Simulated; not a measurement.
GaBNH4OBr: results and run times by method

GaBNH4OBr (SMILES OB[NH][GaH][Br]) has 9 atoms, and is taken here as neutral and with spin multiplicity 1. A run at the CCSD(T)/def2-TZVPP level (245 basis functions) needed 4.5 min, on 4 threads of an Arm Neoverse V2. Every run below took under five minutes.

Neighbour distances include: Ga–Br 2.28 Å, Ga–N 1.84 Å, B–O 1.36 Å, B–N 1.42 Å. Single points, run with an electronic-structure code. Hardware for each run: 4 threads of an Arm Neoverse V2.

Method        Basis                       Energy (hartree)  Correlation energy (hartree)  HOMO–LUMO gap (eV)  Dipole (D)  Wall time  Notes
LDA           def2-TZVPP (245 functions)  −4648.61031       –                             4.53                –           1.4 s
BLYP-D4       def2-TZVPP (245 functions)  −4656.54148       –                             4.60                –           2.5 s
B97M-V        def2-TZVPP (245 functions)  −4655.62432       –                             5.20                –           11 s
r²SCAN-D4     def2-TZVPP (245 functions)  −4656.36988       –                             5.26                2.42        6.5 s      also forces
CAM-B3LYP-D4  def2-TZVPP (245 functions)  −4656.66616       –                             8.97                –           4.9 s
HSE06-D4      def2-TZVPP (245 functions)  −4655.74706       –                             6.00                –           4.7 s
PBE0-D4       def2-TZVPP (245 functions)  −4655.75134       –                             6.76                –           4.4 s
PBE-QIDH      def2-TZVPP (245 functions)  −4655.08169       –                             –                   –           8.0 s      21 frozen orbitals
MP2           def2-QZVPP (469 functions)  −4653.98608       −1.65053                      –                   –           26 s       21 frozen orbitals
RPA@PBE       def2-TZVPP (245 functions)  −4653.77242       −1.61264                      –                   –           7.0 s      21 frozen orbitals
CCSD(T)       def2-TZVPP (245 functions)  −4653.34004       −1.10171                      –                   –           4.5 min    21 frozen orbitals
CCSDT         STO-3G (55 functions)       −4600.26394       −0.24404                      –                   –           19 s       21 frozen orbitals

At the same numerical settings on the same kind of machine, PBE-QIDH/def2-TZVPP took about 5.7 times as long as LDA/def2-TZVPP, RPA@PBE/def2-TZVPP about 5.0 times and CCSD(T)/def2-TZVPP about 190 times. No ratio to LDA/def2-TZVPP is drawn for r²SCAN-D4/def2-TZVPP, MP2/def2-QZVPP or CCSDT/STO-3G, since the runs differ in settings. The T1 diagnostic reaches 0.072, so coupled cluster is less dependable here than usual.

The CCSD(T)/def2-TZVPP run was launched with:
    dft run in.yaml --threads 4 --pin off --events-out ev --progress --plain --max-ram 10444MiB

Each time is the wall time of a single run on a host shared with other jobs, which makes it rough. The program was a development build of December 2026, and later builds may differ in speed. Unless noted, its times include a search for a lower state from other starts. The results hold for the settings shown, and need not be converged.
